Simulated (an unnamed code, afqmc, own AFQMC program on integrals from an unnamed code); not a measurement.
Timings for AlGe: PBE, CCSDTQ and more

AlGe has 2 atoms, and is taken here as neutral and with spin multiplicity 6, which need not be its ground state. A run at the CCSDTQ/aug-cc-pVDZ level (63 basis functions) needed 9.5 s in the unnamed code, on one NVIDIA H100 GPU and 5 threads of an AMD EPYC 7R13 (Zen 3).

Neighbour distances: Al–Ge 2.47 Å. Single points, computed with the unnamed code.

Method          Basis                       Energy (hartree)  Correlation energy (hartree)  Wall time  Hardware                                            Notes
PBE             cc-pVTZ (77 functions)      −2318.81838       –                             2.9 s      1 thread, Arm Neoverse V1                           unrestricted
B97M-V          cc-pVTZ (77 functions)      −2318.80501       –                             22 s       1 thread, Arm Neoverse V1                           unrestricted
r²SCAN          cc-pVTZ (77 functions)      −2319.24034       –                             8.5 s      1 thread, Arm Neoverse V1                           unrestricted
HF              cc-pVTZ (77 functions)      −2317.20151       –                             2.2 s      1 thread, Arm Neoverse V1                           unrestricted
B3LYP           cc-pVTZ (77 functions)      −2319.32260       –                             6.0 s      1 thread, Arm Neoverse V1                           unrestricted
PBE0            cc-pVTZ (77 functions)      −2318.89737       –                             6.0 s      1 thread, Arm Neoverse V1                           unrestricted
ωB97M-V         cc-pVTZ (77 functions)      −2319.12453       –                             18 s       1 thread, Arm Neoverse V1                           unrestricted
PBE-QIDH        cc-pVTZ (77 functions)      −2318.42712       –                             5.5 s      1 thread, Arm Neoverse V1                           19 frozen orbitals; unrestricted
MP2             def2-SVP (50 functions)     −2317.00643       −0.19601                      0.94 s     1 thread, Arm Neoverse V1                           14 frozen orbitals; unrestricted
RPA@PBE         cc-pVTZ (77 functions)      −2317.38262       −0.20851                      4.3 s      1 thread, Arm Neoverse V1                           19 frozen orbitals; unrestricted
SC-NEVPT2(7,6)  6-31G (42 functions)        −2316.82389       –                             2.9 s      1 thread, Arm Neoverse V1                           frozen core; restricted open-shell
CCSD(T)         cc-pVTZ (77 functions)      −2317.30543       −0.10392                      8.0 s      1 thread, Arm Neoverse V1                           19 frozen orbitals; unrestricted
CCSDT(Q)        cc-pVTZ (77 functions)      −2317.30681       −0.10530                      40 s       1 thread, Arm Neoverse V1                           19 frozen orbitals; unrestricted
CCSDTQ          aug-cc-pVDZ (63 functions)  −2317.21639       −0.09049                      9.5 s      1 × NVIDIA H100 + 5 threads, AMD EPYC 7R13 (Zen 3)  19 frozen orbitals; unrestricted
full CI         STO-3G (27 functions)       −2290.50923       –                             1.7 s      1 thread, Arm Neoverse V1                           14 frozen orbitals; restricted open-shell

No ratio to PBE/cc-pVTZ is drawn for the higher levels, because of different hardware or settings or searches for a lower state. CCSDT(Q)/cc-pVTZ lies 1.38 millihartree below CCSD(T)/cc-pVTZ.

The geometry is the same as above. Single point, computed with afqmc (an in-house AFQMC program). Settings: cc-pVTZ (77 functions); unrestricted; 7 correlated electrons; integrals made beforehand. AFQMC/CISD (phaseless, with the CISD trial state; statistical error 0.08 millihartree) result: energy −2317.30623 hartree.

The CCSDTQ/aug-cc-pVDZ run was launched with:
    dft run in.yaml --threads 5 --pin off --events-out ev --progress --plain --max-ram 90624MiB --backend cuda --devices 0, --max-vram 75GiB

Times are wall-clock times, each measured once on a host shared with other jobs, which makes it rough. Other jobs may have used the GPU too. The times of the unnamed code are those of a development build of December 2026. Unless noted, its times include a search for a lower state from other starts. The results hold for the settings shown, and need not be converged.
